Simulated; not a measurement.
# HgTl4I6: results and run times by method

The system is a periodic cell of composition HgTl4I6. A run at the PBE0 level (22 atoms, 2×2×4 k mesh) needed 22 min, on 6 threads of an Intel Xeon Platinum 8488C (Sapphire Rapids).

Cell: 22 atoms, space group P4/mnc, edges of 9.517, 9.517 and 9.388 Å, angles of 90°, 38.65 Å³ per atom. Single points with forces, stress, DOS, Bader charges, populations and fields on a grid, run with an electronic-structure code. Settings: no spin polarisation. Each run used 6 threads of an Intel Xeon Platinum 8488C (Sapphire Rapids).
- r²SCAN (plane waves to 500 eV with PAW (an earlier set); 4×4×4 mesh; also bands on a path): 4.2 min; gap 1.49 eV, pressure 0.0 GPa, largest force 0.002 eV/Å
- PBE0 (plane waves to 420 eV with PAW (an earlier set); 2×2×4 mesh): 22 min; gap 2.61 eV, pressure 0.2 GPa, largest force 0.138 eV/Å

No cost ratio is given, since the runs differ in settings.

Starting cell: 22 atoms, edges of 9.416, 9.416 and 9.237 Å, angles of 90°, 37.23 Å³ per atom. Relaxation of cell and atoms, computed with an electronic-structure code. Settings: plane waves to 500 eV with PAW (an earlier set); a 4×4×4 k mesh; no spin polarisation. r²SCAN took 9.4 min on 6 threads of an Intel Xeon Platinum 8488C (Sapphire Rapids). Result: relaxed volume 38.65 Å³/atom, gap 1.49 eV.

The PBE0 run was launched with `dft run input.yaml --threads 6 --pin off --max-ram 14336MiB --backend cpu --events-out ev --progress --plain --runs-dir out`.

Each time is the wall time of a single run on a shared host, where other jobs can slow it. The times of the program are those of a development build of December 2026. Gaps are read on the k mesh, which can miss the band edges. Results belong to these settings; their convergence is not shown here.
